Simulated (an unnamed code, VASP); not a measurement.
# How long does r²SCAN take for Co2O?

The system is a crystal of composition Co2O. A run at the r²SCAN level (6 atoms, 11×7×7 k mesh) finished in 5.6 min in VASP, with 1 MPI rank on an Intel Xeon Platinum 8375C (Ice Lake).

Starting cell: 6 atoms, space group Pnnm, edges of 3.785, 4.619 and 2.884 Å, angles of 90°, 8.40 Å³ per atom. Relaxation of cell and atoms, run with the unnamed code. Further output: populations. Settings: plane waves to 420 eV with PAW; a 4×4×6 k mesh; spin-polarised; PBE. Result: relaxed volume 10.28 Å³/atom, no gap, net moment 8.11 μB.

Another cell: 6 atoms, space group Pnnm, edges of 2.806, 4.529 and 4.272 Å, angles of 90°, 9.05 Å³ per atom. Single point with forces and stress, computed with VASP 6.6.1. Settings: plane waves to 520 eV with PAW (Co, O); an 11×7×7 k mesh; no spin polarisation. r²SCAN took 5.6 min with 1 MPI rank on an Intel Xeon Platinum 8375C (Ice Lake). Result: no gap, pressure 14.7 GPa, largest force 0.499 eV/Å.

The time of r²SCAN includes a first step with PBE, which took 73 s.

Each step of the r²SCAN run was launched with `mpirun -np 1 vasp_std > vasp.out`.

Times are wall-clock times, each measured once on a host shared with other jobs, which makes it rough. The unnamed code was a development build of December 2026. Results belong to these settings; their convergence is not shown here.
